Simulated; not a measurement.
# Timings for C2H3Si2: HF and r²SCAN

C2H3Si2 (SMILES C#C[Si-]=[SiH2]) has 7 atoms, and is taken here with a charge of −1 and with spin multiplicity 3, which need not be its ground state. A run at the r²SCAN-D4/def2-SVPD level (112 basis functions) finished in 5.4 s, on 2 threads of an Intel Xeon at 2.5 GHz (Skylake/Cascade Lake). Every run below took under ten seconds.

Neighbour distances include: Si–Si 2.20 Å, Si–C 1.83 Å, C–C 1.22 Å, Si–H 1.53 Å. Single points, computed with an electronic-structure code. Settings: unrestricted. Each one ran with 2 threads of an Intel Xeon at 2.5 GHz (Skylake/Cascade Lake).

| Method | Basis | Energy (hartree) | Wall time | Notes |
| --- | --- | --- | --- | --- |
| r²SCAN-D4 | def2-SVPD (112 functions) | −656.56304 | 5.4 s | no search from other starts |
| HF | STO-3G (31 functions) | −647.43283 | 0.61 s |  |

No cost ratio is given, since the runs differ in settings. The highest filled level lies above zero in at least one run, where the extra charge is then held only by the finite basis. ⟨S²⟩ of the unrestricted determinant reaches 2.29, against 2.00 for a pure spin state.

The r²SCAN-D4/def2-SVPD run was launched with `dft run input.yaml --threads 2 --pin off --max-ram 4350MiB --events-out events.jsonl --progress --plain --runs-dir runs`.

Times are wall-clock times, each measured once on a shared host, where other jobs can slow it. The program was a development build of December 2026, and later builds may differ in speed. Unless noted, its times include a search for a lower state from other starts. The results hold for the settings shown, and need not be converged.
